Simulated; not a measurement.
# Timings for BSi2NH7F: HF and r²SCAN

BSi2NH7F (SMILES F[SiH2]BN[SiH3]) has 12 atoms, and is taken here as neutral and with spin multiplicity 1. A run at the r²SCAN-D4/def2-SVP level (113 basis functions) took 2.0 s, on 2 threads of an Arm Neoverse V2. Every run below took under ten seconds.

Neighbour distances include: Si–F 1.64 Å, Si–N 1.75 Å, B–Si 1.95 Å, B–N 1.39 Å. Single points, computed with an electronic-structure code. Hardware for each run: 2 threads of an Arm Neoverse V2.
- r²SCAN-D4 (def2-SVP, 113 functions; no search from other starts): 2.0 s; energy −762.25720 hartree, HOMO–LUMO gap 5.36 eV
- HF (STO-3G, 40 functions): 0.16 s; energy −751.51472 hartree

No ratio is drawn from the two times, since the runs differ in settings.

The r²SCAN-D4/def2-SVP run was launched with `dft run input.yaml --threads 2 --pin off --max-ram 4350MiB --events-out events.jsonl --progress --plain --runs-dir runs`.

Times are wall-clock times, each measured once on a host shared with other jobs, which makes it rough. The times of the program are those of a development build of December 2026. Unless noted, its times include a search for a lower state from other starts. Results belong to these settings; their convergence is not shown here.
